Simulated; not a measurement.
# How long does r²SCAN take for CH3ClFInSn?

CH3ClFInSn has 8 atoms, and is taken here as neutral and with spin multiplicity 1. A run at the r²SCAN-D4/def2-SVP level (113 basis functions) needed 2.4 s, on 2 threads of an Intel Xeon at 2.7 GHz.

Neighbour distances include: In–Sn 3.03 Å, Sn–Cl 2.35 Å, Sn–F 2.18 Å, In–C 2.31 Å. Single points, run with an electronic-structure code. Hardware for each run: 2 threads of an Intel Xeon at 2.7 GHz.

| Method | Basis | Energy (hartree) | Wall time | Notes |
| --- | --- | --- | --- | --- |
| r²SCAN-D4 | def2-SVP (113 functions) | −1004.29030 | 2.4 s | no search from other starts; core potential |
| HF | STO-3G (76 functions) | −12237.97647 | 1.9 s |  |

No cost ratio is given, since the runs differ in settings.

The r²SCAN-D4/def2-SVP run was launched with `dft run input.yaml --threads 2 --pin off --max-ram 4350MiB --events-out events.jsonl --progress --plain --runs-dir runs`.

Each time is the wall time of a single run on a shared host, where other jobs can slow it. The times of the program are those of a development build of December 2026. Unless noted, its times include a search for a lower state from other starts. Results belong to these settings; their convergence is not shown here.
